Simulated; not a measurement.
# C2H9NSSi3: results and run times by method

C2H9NSSi3 (SMILES N#CC[Si]([SiH3])([SiH3])S) has 16 atoms, and is taken here as neutral and with spin multiplicity 1. A run at the CCSD(T)/def2-SVP level (159 basis functions) took 32 s, on 4 threads of an Arm Neoverse V1. Every run below took under a minute.

Neighbour distances include: Si–S 2.17 Å, Si–Si 2.35 Å, Si–C 1.94 Å, C–N 1.17 Å. Single points, run with an electronic-structure code. Hardware for each run: 4 threads of an Arm Neoverse V1.

| Method | Basis | Energy (hartree) | Correlation energy (hartree) | Wall time | Notes |
| --- | --- | --- | --- | --- | --- |
| MP2 | def2-TZVPP (387 functions) | −1400.93265 | −1.06301 | 14 s | 23 frozen orbitals |
| CCSD(T) | def2-SVP (159 functions) | −1400.24454 | −0.97213 | 32 s | 23 frozen orbitals |

No cost ratio is given, since the runs differ in settings.

Another geometry was used too. Neighbour distances include: Si–S 2.20 Å, Si–Si 2.34 to 2.35 Å, Si–C 1.94 Å, C–N 1.15 Å. Single point, run with an electronic-structure code. Settings: def2-SVP (159 functions); no search from other starts. r²SCAN-D4 took 2.5 s on 4 threads of an Arm Neoverse V1. Result: energy −1402.37460 hartree.

The CCSD(T)/def2-SVP run was launched with `dft run input.yaml --threads 4 --pin off --max-ram 7830MiB --events-out events.jsonl --progress --plain --runs-dir runs`.

Times are wall-clock times, each measured once on a host shared with other jobs, which makes it rough. The program was a development build of December 2026, and later builds may differ in speed. Unless noted, its times include a search for a lower state from other starts. The results hold for the settings shown, and need not be converged.
